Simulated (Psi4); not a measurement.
# CCl3F: results and run times by method

CCl3F (SMILES FC(Cl)(Cl)Cl) has 5 atoms, and is taken here as neutral and with spin multiplicity 3, which need not be its ground state. A run at the CCSD(T)/6-31G* level (82 basis functions) needed 4.8 min in Psi4, on 1 thread of an Intel Xeon at 2.5 GHz (Skylake/Cascade Lake). Every run below took under five minutes.

Neighbour distances: C–Cl 1.76 Å, C–F 1.33 Å. Single points, run with Psi4 1.11. Settings: 6-31G* (82 functions); unrestricted. Hardware for each run: 1 thread of an Intel Xeon at 2.5 GHz (Skylake/Cascade Lake).

| Method | Energy (hartree) | Correlation energy (hartree) | Dipole (D) | Wall time | Notes |
| --- | --- | --- | --- | --- | --- |
| PBE | −1517.56031 | – | 0.00 | 57 s | also forces |
| TPSS | −1518.32886 | – | 0.03 | 2.3 min | also forces |
| r²SCAN | −1518.10616 | – | 0.06 | 1.7 min | also forces |
| HF | −1515.43201 | – | 0.22 | 17 s | also forces |
| B3LYP | −1518.27808 | – | 0.09 | 44 s | also forces |
| HSE06 | −1517.71985 | – | 0.10 | 1.7 min | also forces |
| PBE0 | −1517.65262 | – | 0.10 | 31 s |  |
| DSD-PBEP86 | −1516.94678 | – | – | 35 s | 17 frozen orbitals; density fitting for correlation |
| MP2 | −1516.15366 | −0.72165 | – | 14 s | 17 frozen orbitals |
| MP3 | −1516.17852 | −0.74650 | – | 26 s | 17 frozen orbitals |
| CCSD(T) | −1516.21562 | −0.78361 | – | 4.8 min | 17 frozen orbitals |

On like hardware and at like settings, TPSS took about 2.4 times as long as PBE, and HSE06 about 1.8 times. No ratio to PBE is drawn for the other higher levels, since the runs differ in settings. MP2 gives 92 % of the correlation energy of CCSD(T).

The CCSD(T) run was launched with `psi4 -n 1 calc.inp calc.out`.

Each time is the wall time of a single run on a host shared with other jobs, which makes it rough. The results hold for the settings shown, and need not be converged.
